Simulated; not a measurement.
# Cd3Cl4 at 8 levels of theory: results, times and hardware

Cd3Cl4 has 7 atoms, and is taken here with a charge of +1 and with spin multiplicity 2. A run at the RPA@PBE/def2-TZVP level (268 basis functions) took 49 s, on 4 threads of an AMD EPYC 7R43 (Zen 3), building on an earlier run. Every run below took under a minute.

Neighbour distances: Cd–Cd 3.58 Å, Cd–Cl 2.29 to 2.76 Å. Single points, computed with an electronic-structure code. Settings: unrestricted; no search from other starts. Each run used 4 threads of an AMD EPYC 7R43 (Zen 3).

| Method | Basis | Energy (hartree) | Correlation energy (hartree) | Wall time | Notes |
| --- | --- | --- | --- | --- | --- |
| LDA | def2-TZVP (268 functions) | −2337.28844 | – | 8.0 s | core potential; started from an earlier run |
| PBE-D4 | def2-TZVP (268 functions) | −2343.38104 | – | 14 s | core potential; started from an earlier run; also forces |
| r²SCAN-D4 | def2-TZVP (268 functions) | −2344.17344 | – | 24 s | core potential; started from an earlier run |
| HF | STO-3G (117 functions) | −18053.45473 | – | 7.5 s |  |
| HSE06-D4 | def2-TZVP (268 functions) | −2343.46918 | – | 22 s | core potential; started from an earlier run |
| PBE0-D4 | def2-TZVP (268 functions) | −2343.50262 | – | 26 s | core potential; started from an earlier run |
| MP2 | def2-TZVP (268 functions) | −2340.86814 | −2.19411 | 40 s | 20 frozen orbitals; core potential; started from an earlier run |
| RPA@PBE | def2-TZVP (268 functions) | −2341.66378 | −3.12247 | 49 s | 20 frozen orbitals; core potential; started from an earlier run |

No ratio to PBE-D4/def2-TZVP is drawn for the higher levels, since the runs differ in settings.

The RPA@PBE/def2-TZVP run was launched with `dft run in.yaml --threads 4 --pin off --events-out ev --progress --plain --max-ram 4787MiB`.

Times are wall-clock times, each measured once on a shared host, where other jobs can slow it. The program was a development build of December 2026, and later builds may differ in speed. The results hold for the settings shown, and need not be converged.
